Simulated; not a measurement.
# What PBE and PBE0 cost for CoI2

CoI2 has 3 atoms, and is taken here with a charge of −1 and with spin multiplicity 1. A run at the PBE0-D4/def2-TZVPD level (166 basis functions) finished in 45 s, on 4 threads of an Arm Neoverse N1, building on an earlier run. Every run below took under five minutes.

Neighbour distances: Co–I 2.41 Å. Single points, computed with an electronic-structure code. Settings: def2-TZVPD (166 functions); no search from other starts; core potential; started from an earlier run. Each run used 4 threads of an Arm Neoverse N1.

| Method | Energy (hartree) | HOMO–LUMO gap (eV) | Wall time |
| --- | --- | --- | --- |
| PBE-D4 | −1978.07601 | – | 15 s |
| r²SCAN-D4 | −1978.53300 | – | 75 s |
| PBE0-D4 | −1978.11207 | 2.94 | 45 s |

No ratio to PBE-D4 is drawn for r²SCAN-D4 or PBE0-D4, because of a start from an earlier run. The highest filled level lies above zero in at least one run, where the extra charge is then held only by the finite basis.

The PBE0-D4 run was launched with `dft run in.yaml --threads 4 --pin off --events-out ev --progress --plain --max-ram 3916MiB`.

Each time is the wall time of a single run on a host shared with other jobs, which makes it rough. The program was a development build of December 2026, and later builds may differ in speed. The results hold for the settings shown, and need not be converged.
